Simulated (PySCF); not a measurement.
# Timings for C7H7FO: PBE0 and HSE06

C7H7FO (SMILES COC12C=CC1C=C2F) has 16 atoms, and is taken here as neutral and with spin multiplicity 1. A TDDFT calculation at the HSE06/def2-SVPD level (242 basis functions) took 69 s in PySCF, on 1 thread of an Arm Neoverse V2.

Neighbour distances: C–F 1.34 Å, C–O 1.38 to 1.42 Å, C–C 1.33 to 1.56 Å, C–H 1.07 to 1.09 Å. TDDFT calculations with polarisability and fields on a grid, computed with PySCF 2.14.0 (with in-house routines). Settings: def2-SVPD (242 functions); density fitting. Hardware for each run: 1 thread of an Arm Neoverse V2.

| Method | Lowest singlet excitation (eV) | HOMO–LUMO gap (eV) | Wall time | Notes |
| --- | --- | --- | --- | --- |
| HSE06 | 5.14 | 5.51 | 69 s | 3 singlets and 2 triplets |
| PBE0 | 5.17 | 6.30 | 52 s | 6 singlets and 2 triplets |

No ratio is drawn from the two times, since the runs differ in settings.

Each time is the wall time of a single run on a shared host, where other jobs can slow it. Results belong to these settings; their convergence is not shown here.
